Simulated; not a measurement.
# Timings for C7H5ClO: PBE, CCSD(T) and more

C7H5ClO has 14 atoms, and is taken here with a charge of +1 and with spin multiplicity 2. A run at the CCSD(T)/def2-TZVPP level (360 basis functions) needed 3.5 min, on one NVIDIA H100 GPU and 2 threads of an AMD EPYC 7R13 (Zen 3).

Neighbour distances: C–Cl 1.79 Å, C–O 1.18 Å, C–C 1.38 to 1.48 Å, C–H 1.08 Å. Single points, computed with an electronic-structure code. Settings: unrestricted. Each run used one NVIDIA H100 GPU and 2 threads of an AMD EPYC 7R13 (Zen 3).

| Method | Basis | Energy (hartree) | Correlation energy (hartree) | Wall time | Notes |
| --- | --- | --- | --- | --- | --- |
| PBE-D4 | def2-TZVPP (360 functions) | −804.39153 | – | 44 s |  |
| r²SCAN-D4 | def2-TZVPP (360 functions) | −804.76390 | – | 42 s |  |
| B3LYP-D4 | def2-TZVPP (360 functions) | −805.01611 | – | 53 s |  |
| PBE0-D4 | def2-TZVPP (360 functions) | −804.43161 | – | 13 s |  |
| ωB97M-V | def2-TZVPP (360 functions) | −804.82798 | – | 16 s |  |
| B2PLYP | def2-TZVPP (360 functions) | −804.55899 | – | 17 s | 13 frozen orbitals |
| MP2 | def2-QZVPP (676 functions) | −803.75599 | −1.54076 | 41 s | 13 frozen orbitals |
| CCSD(T) | def2-TZVPP (360 functions) | −803.75159 | −1.56340 | 3.5 min | 13 frozen orbitals |

No ratio to PBE-D4/def2-TZVPP is drawn for the higher levels, because of different settings or searches for a lower state.

The CCSD(T)/def2-TZVPP run was launched with `dft run in.yaml --threads 2 --pin off --events-out ev --progress --plain --max-ram 31744MiB --backend cuda --devices 0, --max-vram 18GiB`.

Times are wall-clock times, each measured once on a shared host, where other jobs can slow it. Other jobs may have used the GPU too. The program was a development build of December 2026, and later builds may differ in speed. Unless noted, its times include a search for a lower state from other starts. Results belong to these settings; their convergence is not shown here.
